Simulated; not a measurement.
# How long does B2GP-PLYP take for CH8AlBSiZn?

CH8AlBSiZn (SMILES B[CH2][Zn][AlH][SiH3]) has 13 atoms, and is taken here as neutral and with spin multiplicity 3, which need not be its ground state. A run at the B2GP-PLYP/def2-SVPD level (186 basis functions) finished in 60 s, on 2 threads of an AMD EPYC 7R13 (Zen 3).

Neighbour distances include: Zn–Al 2.41 Å, Zn–C 2.10 Å, Al–Si 2.48 Å, B–C 1.54 Å. The geometry need not be a minimum. Single point with forces, run with an electronic-structure code. Settings: ANO-RCC-VTZP (299 functions); restricted open-shell. ωB97X-V took 41 s on one NVIDIA H100 GPU and 2 threads of an AMD EPYC 7R13 (Zen 3). Result: energy −2396.33594 hartree, dipole 1.50 D.

Another geometry was used too. Neighbour distances include: Zn–Al 2.50 Å, Zn–C 2.03 Å, Al–Si 2.46 Å, B–C 1.49 Å. Single point with forces, run with an electronic-structure code. Settings: def2-SVPD (186 functions); unrestricted. B2GP-PLYP (17 frozen orbitals) took 60 s on 2 threads of an AMD EPYC 7R13 (Zen 3). Result: energy −2377.63308 hartree.

The B2GP-PLYP/def2-SVPD run was launched with `dft run in.yaml --threads 2 --pin off --events-out ev --progress --plain --max-ram 20480MiB --backend cpu`.

Each time is the wall time of a single run on a shared host, where other jobs can slow it. Other jobs may have used the GPU too. The program was a development build of December 2026, and later builds may differ in speed. Unless noted, its times include a search for a lower state from other starts. The results hold for the settings shown, and need not be converged.
